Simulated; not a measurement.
# LiHSO at 6 levels of theory: results, times and hardware

LiHSO (SMILES [Li][O]S) has 4 atoms, and is taken here as neutral and with spin multiplicity 1. A run at the CCSD(T)/def2-TZVPP level (106 basis functions) took 2.7 s, on 2 threads of an Arm Neoverse V2.

Neighbour distances: S–O 1.60 Å, Li–O 1.60 Å, S–H 1.35 Å. Single points, run with an electronic-structure code. Settings: def2-TZVPP (106 functions). Each run used 2 threads of an Arm Neoverse V2.
- PBE-D4: 0.60 s; energy −481.32590 hartree
- r²SCAN-D4: 1.4 s; energy −481.52462 hartree
- B3LYP-D4: 0.75 s; energy −481.62581 hartree
- PBE0-D4: 0.70 s; energy −481.35631 hartree, HOMO–LUMO gap 3.19 eV
- ωB97M-V: 2.7 s; energy −481.54486 hartree
- CCSD(T) (6 frozen orbitals): 2.7 s; energy −480.97509 hartree, correlation energy −0.49785 hartree

On like hardware and at like settings, ωB97M-V took about 1.9 times as long as r²SCAN-D4, and CCSD(T) about 1.9 times. No ratio to r²SCAN-D4 is drawn for B3LYP-D4 or PBE0-D4, because of a very short run.

The CCSD(T) run was launched with `dft run in.yaml --threads 2 --pin off --events-out ev --progress --plain --max-ram 4352MiB`.

Each time is the wall time of a single run on a host shared with other jobs, which makes it rough. The times of the program are those of a development build of December 2026. Unless noted, its times include a search for a lower state from other starts. Results belong to these settings; their convergence is not shown here.
